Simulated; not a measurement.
Timings for C3H5KZn: HF and r²SCAN

C3H5KZn has 10 atoms, and is taken here as neutral and with spin multiplicity 1. A run at the r²SCAN-D4/def2-SVP level (122 basis functions) needed 3.6 s, on 2 threads of an Arm Neoverse V1. Every run below took under ten seconds.

Neighbour distances include: K–Zn 2.88 Å, Zn–C 2.36 Å, K–C 2.57 to 3.35 Å, C–C 1.35 to 1.51 Å. Single points, computed with an electronic-structure code. Each one ran with 2 threads of an Arm Neoverse V1.

Method     Basis                     Energy (hartree)  Wall time  Notes
r²SCAN-D4  def2-SVP (122 functions)  −2496.03376       3.6 s      no search from other starts
HF         STO-3G (51 functions)     −2465.36353       1.6 s

No cost ratio is given, since the runs differ in settings.

The r²SCAN-D4/def2-SVP run was launched with:
    dft run input.yaml --threads 2 --pin off --max-ram 4350MiB --events-out events.jsonl --progress --plain --runs-dir runs

Times are wall-clock times, each measured once on a shared host, where other jobs can slow it. The program was a development build of December 2026, and later builds may differ in speed. Unless noted, its times include a search for a lower state from other starts. The results hold for the settings shown, and need not be converged.
